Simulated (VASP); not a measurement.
# Si20H8O at 2 levels of theory: results, times and hardware

The system is a slab of composition Si20H8O. A run at the r²SCAN-D3(BJ) level (29 atoms, 2×2×1 k mesh) took 9.8 min in VASP, on one NVIDIA H100 GPU and 1 MPI rank on an AMD EPYC 7R13 (Zen 3).

Cell: 29 atoms, edges of 7.679, 7.679 and 17.256 Å, angles of 90°. Single point with forces, stress, populations and fields on a grid, computed with VASP 6.6.1. Settings: plane waves to 580 eV with PAW (H, O, Si); a 2×2×1 k mesh; spin-polarised. r²SCAN-D3(BJ) took 9.8 min on one NVIDIA H100 GPU and 1 MPI rank on an AMD EPYC 7R13 (Zen 3). Result: gap 0.43 eV, largest force 2.473 eV/Å.

The forces show that the atoms are well away from equilibrium. The time of r²SCAN-D3(BJ) includes a first step with PBE, which took 4.7 min. A busy host probably lengthened the run of r²SCAN-D3(BJ).

Cell: 29 atoms, edges of 7.679, 7.679 and 17.256 Å, angles of 90°. Its atoms' positions may differ from those above. Single point with forces, stress and populations, run with VASP 6.6.1. Settings: plane waves to 520 eV with PAW (H, O, Si); a 2×2×1 k mesh; spin-polarised. PBE took 20 min with 1 MPI rank on an AMD EPYC (Zen 5). Result: gap 0.10 eV, largest force 0.990 eV/Å.

The forces show that the atoms are well away from equilibrium.

Each step of the r²SCAN-D3(BJ) run was launched with `mpirun -np 1 vasp_std > vasp.out`.

Times are wall-clock times, each measured once on a host shared with other jobs, which makes it rough. Other jobs may have used the GPU too. Gaps lie between the cell's highest filled and lowest empty level on the k mesh. Results belong to these settings; their convergence is not shown here.
